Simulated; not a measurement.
# The cost of calculations on C4H9ClOSi

C4H9ClOSi (SMILES CC(C)=C(Cl)O[SiH3]) has 16 atoms, and is taken here as neutral and with spin multiplicity 1. A run at the r²SCAN-D4/def2-SVP level (151 basis functions) needed 2.2 s, on 4 threads of an Arm Neoverse V2. Every run below took under ten seconds.

Neighbour distances include: C–Cl 1.74 Å, Si–O 1.64 Å, C–O 1.33 Å, C–C 1.33 to 1.50 Å. Single points, run with an electronic-structure code. Each run used 4 threads of an Arm Neoverse V2.
- r²SCAN-D4 (def2-SVP, 151 functions; no search from other starts): 2.2 s; energy −982.16837 hartree
- HF (STO-3G, 52 functions): 0.20 s; energy −968.88756 hartree

No cost ratio is given, since the runs differ in settings.

The r²SCAN-D4/def2-SVP run was launched with `dft run input.yaml --threads 4 --pin off --max-ram 7830MiB --events-out events.jsonl --progress --plain --runs-dir runs`.

Times are wall-clock times, each measured once on a host shared with other jobs, which makes it rough. The times of the program are those of a development build of December 2026. Unless noted, its times include a search for a lower state from other starts. Results belong to these settings; their convergence is not shown here.
